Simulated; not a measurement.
# Timings for CHOS2: PBE, CCSD(T) and more

CHOS2 has 5 atoms, and is taken here with a charge of +1 and with spin multiplicity 1. A run at the CCSD(T)/def2-TZVPP level (160 basis functions) finished in 31 s, on 2 threads of an Arm Neoverse V1. Every run below took under a minute.

Neighbour distances: S–O 1.61 Å, C–S 1.50 to 1.64 Å, O–H 0.97 Å. Single points, computed with an electronic-structure code. Settings: def2-TZVPP (160 functions). Each run used 2 threads of an Arm Neoverse V1.

| Method | Energy (hartree) | Correlation energy (hartree) | HOMO–LUMO gap (eV) | Wall time | Notes |
| --- | --- | --- | --- | --- | --- |
| PBE-D4 | −909.58781 | – | – | 1.8 s |  |
| r²SCAN-D4 | −909.92669 | – | – | 3.8 s |  |
| B3LYP-D4 | −910.07373 | – | – | 2.6 s |  |
| PBE0-D4 | −909.63327 | – | 4.16 | 2.5 s |  |
| ωB97M-V | −909.96175 | – | – | 8.5 s |  |
| CCSD(T) | −908.87877 | −0.78042 | – | 31 s | 12 frozen orbitals |

On like hardware and at like settings, r²SCAN-D4 took about 2.2 times as long as PBE-D4, ωB97M-V about 4.9 times and CCSD(T) about 18 times.

The CCSD(T) run was launched with `dft run in.yaml --threads 2 --pin off --events-out ev --progress --plain --max-ram 4352MiB`.

Times are wall-clock times, each measured once on a host shared with other jobs, which makes it rough. The program was a development build of December 2026, and later builds may differ in speed. Unless noted, its times include a search for a lower state from other starts. Results belong to these settings; their convergence is not shown here.
